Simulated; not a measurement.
# C10H14F6N2NiO4 at 5 levels of theory: results, times and hardware

C10H14F6N2NiO4 has 37 atoms, and is taken here with a charge of +1 and with spin multiplicity 4, which need not be its ground state. A run at the PBE0-D4/def2-TZVP level (811 basis functions) finished in 15 s, on one NVIDIA H100 GPU and 2 threads of an AMD EPYC 7R13 (Zen 3). Every run below took under a minute.

Neighbour distances include: Ni–O 2.02 to 2.04 Å, Ni–N 2.09 to 2.10 Å, C–F 1.35 to 1.36 Å, C–O 1.27 Å. Single points, computed with an electronic-structure code. Settings: def2-TZVP (811 functions); unrestricted; no search from other starts; density fitting. Each run used one NVIDIA H100 GPU and 2 threads of an AMD EPYC 7R13 (Zen 3).
- LDA (started from an earlier run): 7.0 s; energy −2894.80823 hartree
- PBE-D4 (started from an earlier run): 11 s; energy −2906.10493 hartree
- r²SCAN-D4 (started from an earlier run): 13 s; energy −2907.14005 hartree
- HF (started from an earlier run): 11 s; energy −2899.17148 hartree
- PBE0-D4: 15 s; energy −2906.08653 hartree

No ratio to PBE-D4 is drawn for r²SCAN-D4 or PBE0-D4, because of different settings or a start from an earlier run. ⟨S²⟩ of the unrestricted determinant reaches 4.10, against 3.75 for a pure spin state.

The PBE0-D4 run was launched with `dft run in.yaml --threads 2 --pin off --events-out ev --progress --plain --max-ram 22528MiB --backend cuda --devices 0, --max-vram 18GiB`.

Each time is the wall time of a single run on a host shared with other jobs, which makes it rough. Other jobs may have used the GPU too. The times of the program are those of a development build of December 2026. The results hold for the settings shown, and need not be converged.
